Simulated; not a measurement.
# Timings for WZn3F2: PBE and r²SCAN

The system is a crystal of composition WZn3F2. A run at the r²SCAN level (6 atoms, 12×12×4 k mesh) finished in 39 s, on 1 thread of an Intel Xeon Platinum 8259CL (Cascade Lake). Every run below took under five minutes.

Cell: 6 atoms, space group P-3m1, edges of 2.913, 2.913 and 13.589 Å, angles of 90°, 90° and 120°, 16.65 Å³ per atom. Single points with forces and stress, run with an electronic-structure code. Settings: a 12×12×4 k mesh; no spin polarisation. Hardware for each run: 1 thread of an Intel Xeon Platinum 8259CL (Cascade Lake).

| Method | Basis | Gap (eV) | Pressure (GPa) | Largest force (eV/Å) | Wall time | Notes |
| --- | --- | --- | --- | --- | --- | --- |
| PBE | PAW, 420 eV | none | 0.0 | 0.001 | 2.5 min | also bands on a path, DOS, Bader charges and populations |
| r²SCAN | PAW, 500 eV | none | −4.1 | 0.503 | 39 s |  |

No ratio is drawn from the two times, since the runs differ in settings.

The r²SCAN run was launched with `dft run input.yaml --threads 1 --pin off --max-ram 2560MiB --backend cpu --events-out ev --progress --plain --runs-dir out`.

Times are wall-clock times, each measured once on a host shared with other jobs, which makes it rough. The program was a development build of December 2026, and later builds may differ in speed. The results hold for the settings shown, and need not be converged.
